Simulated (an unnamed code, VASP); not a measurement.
The cost of calculations on WS2

The system is a crystal of composition WS2. A run at the HSE06 level (3 atoms, 6×6×6 k mesh) finished in 25 min in VASP, with 4 MPI ranks on an Intel Xeon Platinum 8375C (Ice Lake).

Cell: 3 atoms, space group Fm-3m, edges of 4.145 Å, angles of 60°, 16.79 Å³ per atom. Single points, computed with VASP 6.6.1. Settings: plane waves to 520 eV with PAW (S, W_sv); a 6×6×6 k mesh; no spin polarisation.

Method  Gap (eV)  Pressure (GPa)  Wall time  Hardware                                                 Notes
LDA     none      −7.2            12 s       1 MPI rank, Intel Xeon Platinum 8488C (Sapphire Rapids)
PBE     none      0.8             11 s       1 MPI rank, Intel Xeon Platinum 8488C (Sapphire Rapids)
r²SCAN  none      −0.3            36 s       1 MPI rank, Intel Xeon Platinum 8488C (Sapphire Rapids)
HSE06   none      −4.0            25 min     4 MPI ranks, Intel Xeon Platinum 8375C (Ice Lake)        also fields on a grid

No ratio to PBE is drawn for r²SCAN or HSE06, because of different hardware or settings or possibly different loads on the hosts. The times of r²SCAN and HSE06 include a first step with PBE, which took 8.5 s and 6.7 s.

Starting cell: 3 atoms, space group Fm-3m, edges of 4.152 Å, angles of 60°, 16.87 Å³ per atom. Relaxation of cell and atoms, run with the unnamed code. Further output: fields on a grid. Settings: plane waves to 500 eV with PAW; an 8×8×8 k mesh; no spin polarisation; r²SCAN. Result: relaxed volume 16.79 Å³/atom, no gap.

Each step of the HSE06 run was launched with:
    mpirun -np 4 vasp_std > vasp.out

Times are wall-clock times, each measured once on a shared host, where other jobs can slow it. The unnamed code was a development build of December 2026. The results hold for the settings shown, and need not be converged.
